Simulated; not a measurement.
# What r²SCAN and MP2 cost for BSi4H11

BSi4H11 (SMILES B[SiH]([SiH3])[SiH2][SiH3]) has 16 atoms, and is taken here as neutral and with spin multiplicity 1. A run at the MP2/def2-TZVPP level (353 basis functions) finished in 17 s, on 2 threads of an Intel Xeon Platinum 8259CL (Cascade Lake). Every run below took under a minute.

Neighbour distances: Si–Si 2.35 to 2.36 Å, B–Si 2.00 Å, Si–H 1.49 to 1.50 Å, B–H 1.21 Å. Single points, computed with an electronic-structure code. Each run used 2 threads of an Intel Xeon Platinum 8259CL (Cascade Lake).

| Method | Basis | Energy (hartree) | Correlation energy (hartree) | Wall time | Notes |
| --- | --- | --- | --- | --- | --- |
| MP2 | def2-TZVPP (353 functions) | −1187.43539 | −0.60954 | 17 s | 21 frozen orbitals |
| CCSD(T) | def2-SVP (141 functions) | −1186.99934 | −0.60907 | 17 s | 21 frozen orbitals |

No ratio is drawn from the two times, since the runs differ in settings.

Another geometry was used too. Neighbour distances: Si–Si 2.31 to 2.35 Å, B–Si 1.94 Å, Si–H 1.46 to 1.49 Å, B–H 1.17 Å. Single point, run with an electronic-structure code. Settings: def2-SVP (141 functions); no search from other starts. r²SCAN-D4 took 3.6 s on 2 threads of an Intel Xeon Platinum 8259CL (Cascade Lake). Result: energy −1188.86673 hartree, HOMO–LUMO gap 3.92 eV.

The MP2/def2-TZVPP run was launched with `dft run input.yaml --threads 2 --pin off --max-ram 5220MiB --events-out events.jsonl --progress --plain --runs-dir runs`.

Times are wall-clock times, each measured once on a host shared with other jobs, which makes it rough. The times of the program are those of a development build of December 2026. Unless noted, its times include a search for a lower state from other starts. Results belong to these settings; their convergence is not shown here.
